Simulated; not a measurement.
# Timings for C2H4SSi: PBE, CCSD(T) and more

C2H4SSi has 8 atoms, and is taken here as neutral and with spin multiplicity 1. A run at the CCSD(T)/def2-TZVPP level (202 basis functions) finished in 76 s, on 2 threads of an Arm Neoverse V1. Every run below took under five minutes.

Neighbour distances include: Si–S 2.49 Å, C–S 1.65 Å, Si–C 1.86 Å, Si–H 1.49 Å. Single points, run with an electronic-structure code. Settings: def2-TZVPP (202 functions). Each one ran with 2 threads of an Arm Neoverse V1.

| Method | Energy (hartree) | Correlation energy (hartree) | HOMO–LUMO gap (eV) | Wall time | Notes |
| --- | --- | --- | --- | --- | --- |
| PBE-D4 | −765.84336 | – | – | 2.9 s |  |
| r²SCAN-D4 | −766.15860 | – | – | 6.5 s |  |
| B3LYP-D4 | −766.30487 | – | – | 3.7 s |  |
| PBE0-D4 | −765.90426 | – | 3.47 | 4.2 s |  |
| ωB97M-V | −766.17196 | – | – | 13 s |  |
| CCSD(T) | −765.15932 | −0.70349 | – | 76 s | 12 frozen orbitals |

On like hardware and at like settings, r²SCAN-D4 took about 2.2 times as long as PBE-D4, ωB97M-V about 4.5 times and CCSD(T) about 26 times.

The CCSD(T) run was launched with `dft run in.yaml --threads 2 --pin off --events-out ev --progress --plain --max-ram 4352MiB`.

Each time is the wall time of a single run on a host shared with other jobs, which makes it rough. The program was a development build of December 2026, and later builds may differ in speed. Unless noted, its times include a search for a lower state from other starts. Results belong to these settings; their convergence is not shown here.
